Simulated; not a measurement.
# LiSiH2 at 6 levels of theory: results, times and hardware

LiSiH2 has 4 atoms, and is taken here as neutral and with spin multiplicity 2. A run at the CCSD(T)/def2-TZVPP level (89 basis functions) took 4.9 s, on 2 threads of an Intel Xeon Platinum 8259CL (Cascade Lake). Every run below took under ten seconds.

Neighbour distances: Li–Si 2.29 Å, Si–H 1.51 to 1.60 Å, Li–H 1.82 Å. Single points, computed with an electronic-structure code. Settings: def2-TZVPP (89 functions); unrestricted. Each run used 2 threads of an Intel Xeon Platinum 8259CL (Cascade Lake).

| Method | Energy (hartree) | Correlation energy (hartree) | Wall time | Notes |
| --- | --- | --- | --- | --- |
| PBE-D4 | −297.98422 | – | 1.3 s |  |
| r²SCAN-D4 | −298.12696 | – | 2.1 s |  |
| B3LYP-D4 | −298.19356 | – | 1.4 s |  |
| PBE0-D4 | −298.01668 | – | 1.2 s |  |
| ωB97M-V | −298.11749 | – | 4.6 s |  |
| CCSD(T) | −297.69007 | −0.19223 | 4.9 s | 5 frozen orbitals |

No ratio to PBE-D4 is drawn for the higher levels, because of different settings or searches for a lower state.

The CCSD(T) run was launched with `dft run in.yaml --threads 2 --pin off --events-out ev --progress --plain --max-ram 4352MiB`.

Times are wall-clock times, each measured once on a host shared with other jobs, which makes it rough. The times of the program are those of a development build of December 2026. Unless noted, its times include a search for a lower state from other starts. Results belong to these settings; their convergence is not shown here.
